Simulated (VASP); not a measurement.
# LiBiTe6: results and run times by method

The system is a crystal of composition LiBiTe6. A run at the r²SCAN level (8 atoms, 6×6×6 k mesh) finished in 48 min in VASP, with 1 MPI rank on an AMD EPYC (Zen 5).

Starting cell: 8 atoms, space group R-3, edges of 6.823, 6.823 and 7.297 Å, angles of 117.9°, 90° and 120°, 30.95 Å³ per atom. Relaxation of the atoms, computed with VASP 6.6.1. Settings: plane waves to 650 eV with PAW (Bi_d, Li_sv, Te); a 4×4×4 k mesh; no spin polarisation. PBE took 50 min with 1 MPI rank on an Intel Xeon (Emerald Rapids). Result: no gap.

Another cell: 8 atoms, space group R-3, edges of 6.694, 6.694 and 7.158 Å, angles of 117.9°, 90° and 120°, 29.22 Å³ per atom. Single point with forces and stress, run with VASP 6.6.1. Settings: plane waves to 830 eV with PAW (Bi_d, Li_sv, Te); a 6×6×6 k mesh; no spin polarisation. r²SCAN took 48 min with 1 MPI rank on an AMD EPYC (Zen 5). Result: no gap, pressure 26.1 GPa, largest force 8.113 eV/Å.

The forces show that the atoms are well away from equilibrium. The time of r²SCAN includes a first step with PBE, which took 9.8 min.

Each step of the r²SCAN run was launched with `mpirun -np 1 vasp_std > vasp.out`.

Each time is the wall time of a single run on a shared host, where other jobs can slow it. The results hold for the settings shown, and need not be converged.
